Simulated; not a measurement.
# CH6SeSn: results and run times by method

CH6SeSn has 9 atoms, and is taken here with a charge of +1 and with spin multiplicity 2. A run at the CCSD(T)/def2-SVP level (102 basis functions) finished in 4.9 min, on 1 thread of an Arm Neoverse V1. Every run below took under ten minutes.

Neighbour distances include: Sn–Se 2.54 Å, Sn–C 2.14 Å, Sn–H 1.71 Å, Se–H 1.47 Å. Single points, run with an electronic-structure code. Settings: def2-SVP (102 functions); unrestricted; core potential. Each run used 1 thread of an Arm Neoverse V1.

| Method | Energy (hartree) | Correlation energy (hartree) | Wall time | Notes |
| --- | --- | --- | --- | --- |
| PBE | −2656.49768 | – | 18 s |  |
| SVWN5 | −2652.76456 | – | 10 s |  |
| r²SCAN | −2656.97286 | – | 47 s |  |
| HF | −2653.94180 | – | 12 s |  |
| PBE0 | −2656.59440 | – | 27 s |  |
| MP2 | −2654.41689 | −0.47509 | 11 s | 14 frozen orbitals |
| CCSD(T) | −2654.47512 | −0.53332 | 4.9 min | 14 frozen orbitals |

No ratio to PBE is drawn for the higher levels, because of different settings or searches for a lower state. MP2 gives 89 % of the correlation energy of CCSD(T).

The CCSD(T) run was launched with `dft run in.yaml --threads 1 --pin off --max-ram 2610MiB --events-out events.jsonl --progress --plain --runs-dir runs`.

Each time is the wall time of a single run on a host shared with other jobs, which makes it rough. The times of the program are those of a development build of December 2026. Unless noted, its times include a search for a lower state from other starts. The results hold for the settings shown, and need not be converged.
